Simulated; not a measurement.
# What PBE and r²SCAN cost for Mg3Ir

The system is a crystal of composition Mg3Ir. A run at the r²SCAN level (4 atoms, 12×12×12 k mesh) took 38 s, on 1 thread of an Arm Neoverse V2. Every run below took under five minutes.

Cell: 4 atoms, space group Fm-3m, edges of 4.599 Å, angles of 120°, 120° and 90°, 17.19 Å³ per atom. Single points with forces and stress, run with an electronic-structure code. Settings: a 12×12×12 k mesh; no spin polarisation. Each one ran with 1 thread of an Arm Neoverse V2.
- PBE (plane waves to 420 eV with PAW; also bands on a path, DOS, Bader charges, populations and fields on a grid): 65 s; no gap, pressure 0.0 GPa
- r²SCAN (plane waves to 500 eV with PAW): 38 s; no gap, pressure −2.0 GPa

No cost ratio is given, since the runs differ in settings.

The r²SCAN run was launched with `dft run input.yaml --threads 1 --pin off --max-ram 2560MiB --backend cpu --events-out ev --progress --plain --runs-dir out`.

Times are wall-clock times, each measured once on a shared host, where other jobs can slow it. The times of the program are those of a development build of December 2026. The results hold for the settings shown, and need not be converged.
